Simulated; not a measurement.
# How long does r²SCAN take for C2H4NaSn?

C2H4NaSn (SMILES C[CH]=[Sn][Na]) has 8 atoms, and is taken here as neutral and with spin multiplicity 2. A run at the r²SCAN-D4/def2-SVP level (89 basis functions) took 5.7 s, on 2 threads of an Arm Neoverse V1.

Neighbour distances: Na–Sn 2.96 Å, Sn–C 2.03 Å, C–C 1.51 Å, C–H 1.09 to 1.10 Å. Single points, computed with an electronic-structure code. Settings: unrestricted. Each run used 2 threads of an Arm Neoverse V1.

| Method | Basis | Energy (hartree) | Wall time | Notes |
| --- | --- | --- | --- | --- |
| r²SCAN-D4 | def2-SVP (89 functions) | −455.03285 | 5.7 s | no search from other starts; core potential |
| HF | STO-3G (50 functions) | −6200.19059 | 1.4 s |  |

No ratio is drawn from the two times, since the runs differ in settings. ⟨S²⟩ of the unrestricted determinant reaches 1.55, against 0.75 for a pure spin state.

The r²SCAN-D4/def2-SVP run was launched with `dft run input.yaml --threads 2 --pin off --max-ram 4350MiB --events-out events.jsonl --progress --plain --runs-dir runs`.

Times are wall-clock times, each measured once on a shared host, where other jobs can slow it. The program was a development build of December 2026, and later builds may differ in speed. Unless noted, its times include a search for a lower state from other starts. The results hold for the settings shown, and need not be converged.
